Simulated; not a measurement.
# FePt5 at 3 levels of theory: results, times and hardware

The system is a crystal of composition FePt5. A run at the r²SCAN level (6 atoms, 14×14×4 k mesh) finished in 24 min, on 1 thread of an Intel Xeon at 2.5 GHz (Skylake/Cascade Lake).

Cell: 6 atoms, space group P4/mmm, edges of 2.766, 2.766 and 11.849 Å, angles of 90°, 15.11 Å³ per atom. Single points with forces, stress and populations, computed with an electronic-structure code. Settings: spin-polarised.

| Method | Basis | k mesh | Gap (eV) | Pressure (GPa) | Largest force (eV/Å) | Net moment (μB) | Wall time | Hardware | Notes |
| --- | --- | --- | --- | --- | --- | --- | --- | --- | --- |
| LDA | PAW, 420 eV | 14×14×4 | none | −15.6 | 0.062 | 3.43 | 89 s | 4 threads, Intel Xeon Platinum 8259CL (Cascade Lake) | also bands on a path, DOS and Bader charges |
| PBE | PAW, 420 eV | 6×6×2 | none | −0.9 | 0.085 | 3.05 | 14 s | 4 threads, Intel Xeon Platinum 8259CL (Cascade Lake) |  |
| r²SCAN | PAW, 500 eV | 14×14×4 | none | −4.0 | 0.099 | 4.79 | 24 min | 1 thread, Intel Xeon at 2.5 GHz (Skylake/Cascade Lake) | also bands on a path, DOS, Bader charges and fields on a grid |

No ratio to PBE is drawn for r²SCAN, since the runs differ in hardware and settings.

The r²SCAN run was launched with `dft run input.yaml --threads 1 --pin off --max-ram 2560MiB --backend cpu --events-out ev --progress --plain --runs-dir out`.

Each time is the wall time of a single run on a shared host, where other jobs can slow it. The program was a development build of December 2026, and later builds may differ in speed. With spin, its times can include a search for a lower state. Some runs may not have reached the lowest state. Results belong to these settings; their convergence is not shown here.
